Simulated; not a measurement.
What PBE and G₀W₀@PBE cost for LiBO2

The system is a crystal of composition LiBO2. A run at the G₀W₀@PBE level (4 atoms, 6×6×6 k mesh) finished in 4.5 min, on 2 threads of an Intel Xeon Platinum 8488C (Sapphire Rapids). Every run below took under five minutes.

Cell: 4 atoms, space group R3m, edges of 5.073 Å, angles of 30.3°, 7.37 Å³ per atom. Single points, computed with an electronic-structure code. Settings: no spin polarisation.

Method      Basis        k mesh    Gap (eV)  Pressure (GPa)  Largest force (eV/Å)  Wall time  Hardware                                                Notes
PBE         PAW, 420 eV  12×12×12  4.19      5.3             0.336                 4.4 s      2 threads, Arm Neoverse V2                              also forces, stress and bands on a path
r²SCAN      PAW, 500 eV  12×12×12  4.80      0.0             0.000                 10 s       2 threads, Arm Neoverse V2                              also forces, stress, bands on a path and fields on a grid
HSE06       PAW, 420 eV  8×8×8     5.96      −1.6            0.205                 85 s       2 threads, Arm Neoverse V2                              also forces, stress and bands on a path
G₀W₀@HSE06  PAW, 420 eV  6×6×6     7.47      –               –                     2.2 min    2 threads, Intel Xeon Platinum 8488C (Sapphire Rapids)  110 empty bands; screening to 140 eV; contour deformation
G₀W₀@LDA    PAW, 420 eV  6×6×6     6.79      –               –                     92 s       2 threads, Intel Xeon Platinum 8488C (Sapphire Rapids)  110 empty bands; screening to 140 eV; contour deformation
G₀W₀@PBE    PAW, 420 eV  6×6×6     6.90      –               –                     4.5 min    2 threads, Intel Xeon Platinum 8488C (Sapphire Rapids)  203 empty bands; screening to 210 eV; contour deformation

No ratio to PBE is drawn for the higher levels, since the runs differ in hardware or settings. The 7.47 eV of G₀W₀@HSE06 is a quasiparticle gap; its starting point has 5.96 eV.

The G₀W₀@PBE run was launched with:
    dft run input.yaml --threads 2 --pin off --max-ram 3686MiB --backend cpu --events-out ev --progress --plain --runs-dir out

Each time is the wall time of a single run on a host shared with other jobs, which makes it rough. The program was a development build of December 2026, and later builds may differ in speed. Gaps are read on the k mesh, which can miss the band edges. Results belong to these settings; their convergence is not shown here.
